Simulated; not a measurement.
# C3H5FO2S at 3 levels of theory: results, times and hardware

C3H5FO2S (SMILES O=S1(=O)CC(F)C1) has 12 atoms, and is taken here as neutral and with spin multiplicity 1. A run at the CCSD(T)/def2-SVP level (127 basis functions) took 11 s, on 2 threads of an Intel Xeon 6975P-C (Granite Rapids). Every run below took under a minute.

Neighbour distances include: S–O 1.46 Å, C–S 1.84 Å, C–F 1.37 Å, C–C 1.55 Å. Single points, computed with an electronic-structure code. Each one ran with 2 threads of an Intel Xeon 6975P-C (Granite Rapids).

| Method | Basis | Energy (hartree) | Correlation energy (hartree) | Wall time | Notes |
| --- | --- | --- | --- | --- | --- |
| MP2 | def2-TZVPP (298 functions) | −764.71513 | −1.41041 | 6.6 s | 11 frozen orbitals |
| CCSD(T) | def2-SVP (127 functions) | −763.84152 | −1.17974 | 11 s | 11 frozen orbitals |

No cost ratio is given, since the runs differ in settings.

Another geometry was used too. Neighbour distances include: S–O 1.43 Å, C–S 1.83 Å, C–F 1.37 Å, C–C 1.53 Å. Single point, run with an electronic-structure code. Settings: def2-SVP (127 functions); no search from other starts. r²SCAN-D4 took 1.4 s on 2 threads of an Intel Xeon 6975P-C (Granite Rapids). Result: energy −765.09913 hartree.

The CCSD(T)/def2-SVP run was launched with `dft run input.yaml --threads 2 --pin off --max-ram 4350MiB --events-out events.jsonl --progress --plain --runs-dir runs`.

Times are wall-clock times, each measured once on a shared host, where other jobs can slow it. The program was a development build of December 2026, and later builds may differ in speed. Unless noted, its times include a search for a lower state from other starts. Results belong to these settings; their convergence is not shown here.
